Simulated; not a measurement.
# The cost of calculations on CH7BInN

CH7BInN has 11 atoms, and is taken here as neutral and with spin multiplicity 1. A run at the r²SCAN-D4/def2-SVP level (103 basis functions) needed 1.8 s, on 2 threads of an Arm Neoverse V2. Every run below took under ten seconds.

Neighbour distances include: In–N 2.31 Å, In–B 2.79 Å, B–N 1.61 Å, B–C 1.63 Å. Single points, computed with an electronic-structure code. Each run used 2 threads of an Arm Neoverse V2.

| Method | Basis | Energy (hartree) | Wall time | Notes |
| --- | --- | --- | --- | --- |
| r²SCAN-D4 | def2-SVP (103 functions) | −312.00302 | 1.8 s | no search from other starts; core potential |
| HF | STO-3G (49 functions) | −5802.49930 | 0.36 s |  |

No cost ratio is given, since the runs differ in settings.

The r²SCAN-D4/def2-SVP run was launched with `dft run input.yaml --threads 2 --pin off --max-ram 4350MiB --events-out events.jsonl --progress --plain --runs-dir runs`.

Each time is the wall time of a single run on a host shared with other jobs, which makes it rough. The times of the program are those of a development build of December 2026. Unless noted, its times include a search for a lower state from other starts. The results hold for the settings shown, and need not be converged.
